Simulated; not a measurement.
# C8H11S at 3 levels of theory: results, times and hardware

C8H11S has 20 atoms, and is taken here as neutral and with spin multiplicity 2. A run at the PBE0-D4/def2-TZVP level (351 basis functions) finished in 47 s, on 4 threads of an Intel Xeon Platinum 8259CL (Cascade Lake). Every run below took under a minute.

Neighbour distances: C–S 1.79 to 1.82 Å, C–C 1.39 to 1.40 Å, C–H 1.09 to 1.10 Å. Single points, computed with an electronic-structure code. Settings: def2-TZVP (351 functions); unrestricted; no search from other starts. Each one ran with 4 threads of an Intel Xeon Platinum 8259CL (Cascade Lake).

| Method | Energy (hartree) | Wall time | Notes |
| --- | --- | --- | --- |
| PBE-D4 | −709.11403 | 13 s | started from an earlier run |
| revPBE-D4 | −709.58765 | 14 s | started from an earlier run |
| PBE0-D4 | −709.17617 | 47 s |  |

No ratio to PBE-D4 is drawn for PBE0-D4, since the runs differ in settings.

The PBE0-D4 run was launched with `dft run in.yaml --threads 4 --pin off --events-out ev --progress --plain --max-ram 4787MiB`.

Each time is the wall time of a single run on a host shared with other jobs, which makes it rough. The program was a development build of December 2026, and later builds may differ in speed. Results belong to these settings; their convergence is not shown here.
